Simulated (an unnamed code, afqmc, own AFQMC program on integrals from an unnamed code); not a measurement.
Timings for AlP2H: PBE, CCSDT(Q) and more

AlP2H has 4 atoms, and is taken here as neutral and with spin multiplicity 1. A run at the CCSDT(Q)/cc-pVTZ level (116 basis functions) finished in 9.0 s in the unnamed code, on one NVIDIA H100 GPU and 2 threads of an AMD EPYC 7R13 (Zen 3).

Neighbour distances: P–P 2.09 Å, Al–P 2.24 Å, Al–H 1.57 Å. Single points, run with the unnamed code.

Method    Basis                       Energy (hartree)  Correlation energy (hartree)  Wall time  Hardware                                            Notes
PBE       cc-pVTZ (116 functions)     −925.31151        –                             5.5 s      1 thread, AMD EPYC 7R13 (Zen 3)                     unrestricted
r²SCAN    cc-pVTZ (116 functions)     −925.68131        –                             24 s       1 thread, AMD EPYC 7R13 (Zen 3)                     unrestricted
HF        cc-pVTZ (116 functions)     −924.00158        –                             19 s       1 thread, AMD EPYC 7R13 (Zen 3)                     unrestricted
B3LYP     cc-pVTZ (116 functions)     −925.81314        –                             4.9 s      1 thread, AMD EPYC 7R13 (Zen 3)                     unrestricted
PBE0      cc-pVTZ (116 functions)     −925.38840        –                             6.5 s      1 thread, AMD EPYC 7R13 (Zen 3)                     unrestricted
ωB97M-V   cc-pVTZ (116 functions)     −925.70496        –                             15 s       1 thread, AMD EPYC 7R13 (Zen 3)                     unrestricted
B2PLYP    cc-pVTZ (116 functions)     −925.39848        –                             12 s       1 thread, AMD EPYC 7R13 (Zen 3)                     15 frozen orbitals; unrestricted
MP2       6-31G (41 functions)        −923.95135        −0.14579                      9.5 s      1 thread, Intel Xeon at 2.5 GHz                     no frozen orbitals; unrestricted
RPA@PBE   cc-pVTZ (116 functions)     −924.58741        −0.62031                      11 s       1 thread, AMD EPYC 7R13 (Zen 3)                     15 frozen orbitals; unrestricted
CCSD(T)   cc-pVTZ (116 functions)     −924.40657        −0.40654                      3.6 s      1 thread, AMD EPYC 7R13 (Zen 3)                     15 frozen orbitals
CCSD(T)   def2-QZVPP (240 functions)  −924.44558        −0.43257                      3.8 min    1 thread, Arm Neoverse V1                           15 frozen orbitals
CCSDT     STO-3G (28 functions)       −913.50729        −0.17817                      36 s       1 thread, Intel Xeon at 2.5 GHz                     no frozen orbitals; also forces
CCSDT(Q)  cc-pVTZ (116 functions)     −924.40977        −0.40974                      9.0 s      1 × NVIDIA H100 + 2 threads, AMD EPYC 7R13 (Zen 3)  15 frozen orbitals

No ratio to PBE/cc-pVTZ is drawn for the higher levels, because of different hardware or settings or searches for a lower state. ⟨S²⟩ of the unrestricted determinant reaches 0.32, against 0.00 for a pure spin state. CCSDT(Q)/cc-pVTZ lies 3.20 millihartree below CCSD(T)/cc-pVTZ.

The geometry is the same as above. Single point, computed with afqmc (an in-house AFQMC program). Settings: cc-pVDZ (59 functions); unrestricted; 14 correlated electrons; integrals made beforehand. AFQMC/HF (phaseless, with the HF trial state; statistical error 2.78 millihartree) result: energy −924.29090 hartree.

The CCSDT(Q)/cc-pVTZ run was launched with:
    dft run in.yaml --threads 2 --pin off --events-out ev --progress --plain --max-ram 24576MiB --backend cuda --devices 0, --max-vram 18GiB

Times are wall-clock times, each measured once on a host shared with other jobs, which makes it rough. Other jobs may have used the GPU too. The times of the unnamed code are those of a development build of December 2026. Unless noted, its times include a search for a lower state from other starts. The results hold for the settings shown, and need not be converged.
